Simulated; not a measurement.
# What PBE and CCSD(T) cost for CH2NaO

CH2NaO has 5 atoms, and is taken here with a charge of −1 and with spin multiplicity 1. A run at the CCSD(T)/def2-TZVPPD level (146 basis functions) finished in 23 s, on 2 threads of an Intel Xeon Platinum 8259CL (Cascade Lake). Every run below took under a minute.

Neighbour distances include: Na–O 2.35 Å, Na–C 2.39 Å, C–O 1.24 Å, Na–H 2.05 Å. Single points, run with an electronic-structure code. Settings: def2-TZVPPD (146 functions). Each run used 2 threads of an Intel Xeon Platinum 8259CL (Cascade Lake).

| Method | Energy (hartree) | Correlation energy (hartree) | HOMO–LUMO gap (eV) | Wall time | Notes |
| --- | --- | --- | --- | --- | --- |
| PBE-D4 | −276.58559 | – | – | 2.4 s |  |
| r²SCAN-D4 | −276.73482 | – | – | 4.3 s |  |
| B3LYP-D4 | −276.85761 | – | – | 3.5 s |  |
| PBE0-D4 | −276.59446 | – | 2.78 | 3.2 s |  |
| ωB97M-V | −276.77574 | – | – | 10 s |  |
| CCSD(T) | −276.36550 | −0.63607 | – | 23 s | 3 frozen orbitals |

At the same numerical settings on the same kind of machine, r²SCAN-D4 took about 1.8 times as long as PBE-D4, ωB97M-V about 4.2 times and CCSD(T) about 9.6 times.

The CCSD(T) run was launched with `dft run in.yaml --threads 2 --pin off --events-out ev --progress --plain --max-ram 4352MiB`.

Times are wall-clock times, each measured once on a host shared with other jobs, which makes it rough. The times of the program are those of a development build of December 2026. Unless noted, its times include a search for a lower state from other starts. Results belong to these settings; their convergence is not shown here.
